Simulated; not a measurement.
# How long does r²SCAN take for ScTlBr4?

The system is a crystal of composition ScTlBr4. A relaxation of cell and atoms at the r²SCAN+rVV10 level (6 atoms, 6×6×6 k mesh) finished in 88 s, on 2 threads of an AMD EPYC 7R13 (Zen 3). Every run below took under five minutes.

Starting cell: 6 atoms, space group R-3m, edges of 8.532 Å, angles of 34.6°, 29.76 Å³ per atom. Relaxation of cell and atoms, run with an electronic-structure code. Settings: plane waves to 500 eV with PAW; a 6×6×6 k mesh; no spin polarisation. r²SCAN+rVV10 took 88 s on 2 threads of an AMD EPYC 7R13 (Zen 3). Result: relaxed volume 30.35 Å³/atom, gap 2.40 eV.

Starting cell: 6 atoms, space group R-3m, edges of 8.872 Å, angles of 34.1°, 32.61 Å³ per atom. Relaxation of cell and atoms, run with an electronic-structure code. Settings: plane waves to 420 eV with PAW; a 6×6×6 k mesh; no spin polarisation. PBE took 25 s on 1 thread of an Intel Xeon 6975P-C (Granite Rapids). Result: relaxed volume 32.21 Å³/atom, gap 1.98 eV.

The r²SCAN+rVV10 run was launched with `dft run input.yaml --threads 2 --pin off --max-ram 29491MiB --backend cpu --events-out ev --progress --plain --runs-dir out`.

Times are wall-clock times, each measured once on a shared host, where other jobs can slow it. The times of the program are those of a development build of December 2026. Gaps are read on the k mesh, which can miss the band edges. The results hold for the settings shown, and need not be converged.
